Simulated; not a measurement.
# The cost of calculations on W2N6H12

W2N6H12 has 20 atoms, and is taken here as neutral and with spin multiplicity 3, which need not be its ground state. A run at the PBE0-D4/def2-TZVP level (338 basis functions) took 4.3 min, on 4 threads of an Arm Neoverse V1. Every run below took under five minutes.

Neighbour distances: W–W 2.28 Å, W–N 1.98 Å, N–H 1.02 Å. Single points, computed with an electronic-structure code. Settings: def2-TZVP (338 functions); unrestricted; no search from other starts; core potential. Each run used 4 threads of an Arm Neoverse V1.
- PBE-D4 (started from an earlier run): 55 s; energy −469.88769 hartree
- r²SCAN-D4 (started from an earlier run): 2.2 min; energy −470.07335 hartree
- PBE0-D4: 4.3 min; energy −469.77783 hartree

No ratio to PBE-D4 is drawn for r²SCAN-D4 or PBE0-D4, because of different settings or a start from an earlier run.

The PBE0-D4 run was launched with `dft run in.yaml --threads 4 --pin off --events-out ev --progress --plain --max-ram 4787MiB`.

Times are wall-clock times, each measured once on a shared host, where other jobs can slow it. The program was a development build of December 2026, and later builds may differ in speed. Results belong to these settings; their convergence is not shown here.
